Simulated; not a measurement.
# C2H6F3GaTe at 3 levels of theory: results, times and hardware

C2H6F3GaTe has 13 atoms, and is taken here with a charge of +1 and with spin multiplicity 2. A run at the PBE0-D4/def2-TZVP level (289 basis functions) took 23 s, on 4 threads of an Arm Neoverse V1. Every run below took under a minute.

Neighbour distances: Ga–Te 2.72 Å, C–Te 2.17 Å, Ga–F 1.77 to 1.80 Å, C–H 1.10 to 1.11 Å. Single points, run with an electronic-structure code. Settings: def2-TZVP (289 functions); unrestricted; no search from other starts; core potential. Each one ran with 4 threads of an Arm Neoverse V1.
- PBE-D4 (started from an earlier run): 8.0 s; energy −2571.51634 hartree
- BHLYP-D4 (started from an earlier run): 25 s; energy −2571.94630 hartree
- PBE0-D4: 23 s; energy −2571.56609 hartree

No ratio to PBE-D4 is drawn for BHLYP-D4 or PBE0-D4, because of different settings or a start from an earlier run.

The PBE0-D4 run was launched with `dft run in.yaml --threads 4 --pin off --events-out ev --progress --plain --max-ram 4787MiB`.

Times are wall-clock times, each measured once on a shared host, where other jobs can slow it. The program was a development build of December 2026, and later builds may differ in speed. Results belong to these settings; their convergence is not shown here.
